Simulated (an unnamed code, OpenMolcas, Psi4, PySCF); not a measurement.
The cost of calculations on BF3

BF3 has 4 atoms, and is taken here with a charge of +1 and with spin multiplicity 2. A run at the CCSD(T)/aug-cc-pVDZ level (92 basis functions) finished in 98 s in the unnamed code, on 1 thread of an Arm Neoverse V2.

Neighbour distances: B–F 1.31 Å. Single points, computed with the unnamed code. Settings: aug-cc-pVDZ (92 functions); unrestricted. Each run used 1 thread of an Arm Neoverse V2.

Method    Energy (hartree)  Correlation energy (hartree)  Wall time  Notes
PBE       −323.73686        –                             10 s
SVWN5     −321.88124        –                             5.7 s
r²SCAN    −323.90725        –                             21 s
HF        −322.65858        –                             9.9 s
B3LYP     −324.03452        –                             8.1 s
HSE06     −323.69899        –                             9.3 s
PBE0      −323.71119        –                             8.4 s
PBE-QIDH  −323.57858        –                             14 s       4 frozen orbitals
MP2       −323.28563        −0.62705                      9.9 s      4 frozen orbitals
RPA@PBE   −323.63038        −1.06163                      17 s       4 frozen orbitals
CCSD(T)   −323.33864        −0.68006                      98 s       4 frozen orbitals

No ratio to PBE is drawn for the higher levels, because of different settings or searches for a lower state. MP2 gives 92 % of the correlation energy of CCSD(T). The T1 diagnostic reaches 0.098, so coupled cluster is less dependable here than usual.

The geometry is the same as above. Single points, computed with Psi4 1.11. Settings: aug-cc-pVDZ (92 functions); unrestricted. Each one ran with 1 thread of an Intel Xeon at 2.5 GHz (Skylake/Cascade Lake).

Method      Energy (hartree)  Correlation energy (hartree)  Notes
SVWN5       −321.88124        –
M06-L       −324.00799        –
HF          −322.61479        –                             also forces
B3LYP       −324.03452        –
DSD-PBEP86  −323.50754        –                             4 frozen orbitals; density fitting for correlation
MP2         −323.31936        −0.70456                      4 frozen orbitals
MP3         −323.30533        −0.69054                      4 frozen orbitals
CCSD        −323.31698        −0.70219                      4 frozen orbitals

MP2 gives 100 % of the correlation energy of CCSD.

The geometry is the same as above. Single points, computed with PySCF 2.14.0. Settings: aug-cc-pVDZ (92 functions); unrestricted.

Method   Energy (hartree)  Correlation energy (hartree)  Hardware                   Notes
PBE      −323.73686        –                             1 thread, Arm Neoverse V2
r²SCAN   −323.90726        –                             1 thread, Arm Neoverse V2
PBE0     −323.71119        –                             1 thread, Arm Neoverse V2
B2PLYP   −323.80213        –                             1 thread, Arm Neoverse V1  4 frozen orbitals
CCSD(T)  −323.34052        −0.72573                      1 thread, Arm Neoverse V2  4 frozen orbitals

The geometry is the same as above. Single points, run with OpenMolcas 26.06. Settings: aug-cc-pVDZ (92 functions); unrestricted. Hardware for each run: 1 thread of an Arm Neoverse V1.

Method  Energy (hartree)
PBE     −323.73686
r²SCAN  −323.90726
HF      −322.61479
PBE0    −323.71119

The CCSD(T) (unnamed code) run was launched with:
    dft run input.yaml --threads 1 --pin off --max-ram 3480MiB --events-out events.jsonl --progress --plain --runs-dir runs

Each time is the wall time of a single run on a host shared with other jobs, which makes it rough. The unnamed code was a development build of December 2026, and later builds may differ in speed. Unless noted, its times include a search for a lower state from other starts. The results hold for the settings shown, and need not be converged.
